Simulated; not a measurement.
# Mg11Cd5O16 at 2 levels of theory: results, times and hardware

The system is a periodic cell of composition Mg11Cd5O16. A run at the HSE06+SOC level (128 atoms, 1×1×1 k mesh) finished in 11 min, on one NVIDIA GB300 GPU and 8 threads of an Arm Neoverse V2.

Cell: 128 atoms, space group P1, edges of 12.441 Å, angles of 60°, 10.64 Å³ per atom. Single point with forces, populations and analysis of states, computed with an electronic-structure code. Settings: plane waves to 420 eV with PAW; a 1×1×1 k mesh; noncollinear spin. HSE06+SOC took 11 min on one NVIDIA GB300 GPU and 8 threads of an Arm Neoverse V2. Result: gap 2.79 eV, largest force 0.127 eV/Å.

Starting cell: 128 atoms, space group P1, edges of 12.338 Å, angles of 60°, 10.37 Å³ per atom. Relaxation of the atoms and part of the cell, run with an electronic-structure code. Further output: populations. Settings: plane waves to 420 eV with PAW; a 1×1×1 shifted k mesh; no spin polarisation. PBEsol took 11 s on one NVIDIA GB300 GPU and 8 threads of an Arm Neoverse V2. Result: relaxed volume 10.64 Å³/atom, gap 2.41 eV.

The HSE06+SOC run was launched with `dft run in.yaml --threads 8 --pin off --max-ram 118750MiB --runs-dir r --events-out ev --progress --plain --backend cuda --devices 0,`.

Each time is the wall time of a single run on a shared host, where other jobs can slow it. Other jobs may have used the GPU too. The program was a development build of December 2026, and later builds may differ in speed. With spin, its times can include a search for a lower state. Gaps are read on the k mesh, which can miss the band edges. Results belong to these settings; their convergence is not shown here.
